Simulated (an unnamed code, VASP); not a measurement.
# Timings for RuAsP: r²SCAN

The system is a crystal of composition RuAsP. A relaxation of cell and atoms at the r²SCAN+rVV10 level (6 atoms, 6×6×4 k mesh) needed 34 min in VASP, with 1 MPI rank on an Intel Xeon.

Starting cell: 6 atoms, space group P4/nmm, edges of 3.696, 3.696 and 6.771 Å, angles of 90°, 15.41 Å³ per atom. Relaxation of cell and atoms, computed with VASP 6.6.1. Settings: plane waves to 550 eV with PAW (As, P, Ru_pv); a 6×6×4 k mesh; no spin polarisation. r²SCAN+rVV10 took 34 min with 1 MPI rank on an Intel Xeon. Result: relaxed volume 15.73 Å³/atom, no gap.

The time of r²SCAN+rVV10 includes a first relaxation with PBE, which took 4.9 min.

Starting cell: 6 atoms, space group P1, edges of 4.087, 4.132 and 5.735 Å, angles of 90.5°, 89.7° and 90.5°, 16.14 Å³ per atom. Relaxation of cell and atoms, run with the unnamed code. Further output: fields on a grid. Settings: plane waves to 420 eV with PAW; a 4×4×4 k mesh; no spin polarisation; PBEsol. Result: relaxed volume 18.22 Å³/atom, no gap.

Each step of the r²SCAN+rVV10 run was launched with `mpirun -np 1 vasp_std > vasp.out`.

Each time is the wall time of a single run on a host shared with other jobs, which makes it rough. The results hold for the settings shown, and need not be converged.
